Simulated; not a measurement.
# Timings for AlGeSiNH8: PBE0-DH and B97

AlGeSiNH8 (SMILES [AlH2][N]([SiH3])[GeH3]) has 12 atoms, and is taken here as neutral and with spin multiplicity 3, which need not be its ground state. A run at the B97/cc-pVTZ-DK level (253 basis functions) took 54 s, on 4 threads of an Arm Neoverse V2. Every run below took under a minute.

Neighbour distances include: Ge–N 1.86 Å, Si–N 1.73 Å, Al–N 1.79 Å, Ge–H 1.53 to 1.54 Å. Single points, run with an electronic-structure code. Settings: unrestricted. Each one ran with 4 threads of an Arm Neoverse V2.
- B97 (cc-pVTZ-DK, 253 functions): 54 s; energy −2691.04937 hartree
- PBE0-DH (6-31G*, 98 functions; 20 frozen orbitals): 12 s; energy −2667.27610 hartree

No cost ratio is given, since the runs differ in settings.

The B97/cc-pVTZ-DK run was launched with `dft run in.yaml --threads 4 --pin off --events-out ev --progress --plain --max-ram 10444MiB`.

Times are wall-clock times, each measured once on a host shared with other jobs, which makes it rough. The times of the program are those of a development build of December 2026. Unless noted, its times include a search for a lower state from other starts. The results hold for the settings shown, and need not be converged.
